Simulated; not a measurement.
# What PBE and r²SCAN cost for BaZr7O15

The system is a periodic cell of composition BaZr7O15. A relaxation of cell and atoms at the r²SCAN level (23 atoms, 2×4×4 k mesh) took 3.7 min, on 8 threads of an Intel Xeon Platinum 8259CL (Cascade Lake). Every run below took under five minutes.

Starting cell: 23 atoms, space group Cm, edges of 10.125, 5.062 and 5.062 Å, angles of 90°, 11.28 Å³ per atom. Relaxations of cell and atoms, run with an electronic-structure code. Settings: a 2×4×4 k mesh; no spin polarisation.

| Method | Basis | Relaxed volume (Å³/atom) | Gap (eV) | Wall time | Hardware |
| --- | --- | --- | --- | --- | --- |
| PBE | PAW (an earlier set), 420 eV | 12.42 | 3.56 | 51 s | 8 threads, AMD EPYC 9R45 (Zen 5) |
| PBEsol | PAW (an earlier set), 420 eV | 11.94 | 3.49 | 47 s | 8 threads, AMD EPYC 9R45 (Zen 5) |
| r²SCAN | PAW (an earlier set), 500 eV | 12.17 | 4.02 | 3.7 min | 8 threads, Intel Xeon Platinum 8259CL (Cascade Lake) |

No ratio to PBE is drawn for r²SCAN, since the runs differ in hardware and settings.

The r²SCAN run was launched with `dft run input.yaml --threads 8 --pin off --max-ram 24576MiB --backend cpu --events-out ev --progress --plain --runs-dir out`.

Each time is the wall time of a single run on a shared host, where other jobs can slow it. The program was a development build of December 2026, and later builds may differ in speed. Gaps are read on the k mesh, which can miss the band edges. The results hold for the settings shown, and need not be converged.
